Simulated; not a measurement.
# Timings for C6H7NO2: r²SCAN, CCSD(T) and more

C6H7NO2 (SMILES N#CCCC1CC(=O)O1) has 16 atoms, and is taken here as neutral and with spin multiplicity 1. A run at the CCSD(T)/def2-SVP level (161 basis functions) took 77 s, on 4 threads of an Arm Neoverse V1.

Neighbour distances: C–O 1.20 to 1.48 Å, C–N 1.17 Å, C–C 1.46 to 1.54 Å, C–H 1.11 Å. Single points, run with an electronic-structure code. Each one ran with 4 threads of an Arm Neoverse V1.

| Method | Basis | Energy (hartree) | Correlation energy (hartree) | Wall time | Notes |
| --- | --- | --- | --- | --- | --- |
| MP2 | def2-TZVPP (377 functions) | −437.22918 | −1.62080 | 18 s | 9 frozen orbitals |
| CCSD(T) | def2-SVP (161 functions) | −436.52498 | −1.42066 | 77 s | 9 frozen orbitals |

No ratio is drawn from the two times, since the runs differ in settings.

Another geometry was used too. Neighbour distances: C–O 1.19 to 1.45 Å, C–N 1.14 Å, C–C 1.44 to 1.54 Å, C–H 1.09 Å. Single point, computed with an electronic-structure code. Settings: def2-SVP (161 functions); no search from other starts. r²SCAN-D4 took 2.5 s on 4 threads of an Arm Neoverse V1. Result: energy −437.45907 hartree.

The CCSD(T)/def2-SVP run was launched with `dft run input.yaml --threads 4 --pin off --max-ram 7830MiB --events-out events.jsonl --progress --plain --runs-dir runs`.

Times are wall-clock times, each measured once on a shared host, where other jobs can slow it. The program was a development build of December 2026, and later builds may differ in speed. Unless noted, its times include a search for a lower state from other starts. The results hold for the settings shown, and need not be converged.
